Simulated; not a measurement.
# Ga49N48: results and run times by method

The system is a supercell of composition Ga49N48 with a charge of +3 per cell. A run at the HSE06 level (97 atoms, 1×1×1 shifted k mesh) needed 36 s, on one NVIDIA GB200 GPU and 8 threads of an Arm Neoverse V2. Every run below took under a minute.

Cell: 97 atoms, edges of 9.548, 11.025 and 10.371 Å, angles of 90°, 11.26 Å³ per atom. Single point with forces, populations and analysis of states, run with an electronic-structure code. Settings: plane waves to 420 eV with PAW; a 1×1×1 shifted k mesh; no spin polarisation; symmetry off. HSE06 took 36 s on one NVIDIA GB200 GPU and 8 threads of an Arm Neoverse V2. Result: gap 3.66 eV, largest force 0.272 eV/Å.

Starting cell: 97 atoms, edges of 9.548, 11.025 and 10.371 Å, angles of 90°, 11.26 Å³ per atom. Its atoms' positions may differ from those above. Relaxation of the atoms, computed with an electronic-structure code. Further output: populations. Settings: plane waves to 420 eV with PAW; a 1×1×1 shifted k mesh; no spin polarisation; symmetry off. PBEsol took 6.7 s on one NVIDIA GB200 GPU and 8 threads of an Arm Neoverse V2. Result: gap 2.40 eV.

The HSE06 run was launched with `dft run in.yaml --threads 8 --pin off --max-ram 118750MiB --runs-dir r --events-out ev --progress --plain --backend cuda --devices 0, --max-vram 170GiB`.

Times are wall-clock times, each measured once on a host shared with other jobs, which makes it rough. Other jobs may have used the GPU too. The times of the program are those of a development build of December 2026. Gaps lie between the cell's highest filled and lowest empty level on the k mesh. Results belong to these settings; their convergence is not shown here.
